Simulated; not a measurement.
# Si40H17Cl7 at 4 levels of theory: results, times and hardware

The system is a slab of composition Si40H17Cl7. A run at the HSE06-D3(BJ) level (64 atoms, 1×1×1 k mesh) finished in 4.8 s, on one NVIDIA H100 GPU and 4 threads of an AMD EPYC 7R13 (Zen 3). Every run below took under ten seconds.

Cell: 64 atoms, edges of 10.862, 10.862 and 24.070 Å, angles of 90°. Single points, computed with an electronic-structure code. Settings: a 1×1×1 k mesh; no spin polarisation. Hardware for each run: one NVIDIA H100 GPU and 4 threads of an AMD EPYC 7R13 (Zen 3).
- LDA (plane waves to 420 eV with PAW; also forces): 1.4 s; gap 1.30 eV, largest force 0.323 eV/Å
- PBE (plane waves to 420 eV with PAW; also forces): 1.5 s; gap 1.43 eV, largest force 0.294 eV/Å
- r²SCAN (plane waves to 500 eV with PAW; also forces): 3.0 s; gap 1.69 eV, largest force 0.485 eV/Å
- HSE06-D3(BJ) (plane waves to 420 eV with PAW): 4.8 s; gap 2.18 eV

No ratio to PBE is drawn for r²SCAN or HSE06-D3(BJ), since the runs differ in settings. From PBE to HSE06-D3(BJ) the gap goes from 1.43 to 2.18 eV.

Each time is the wall time of a single run on a host shared with other jobs, which makes it rough. Other jobs may have used the GPU too. The program was a development build of December 2026, and later builds may differ in speed. Gaps lie between the cell's highest filled and lowest empty level on the k mesh. Results belong to these settings; their convergence is not shown here.
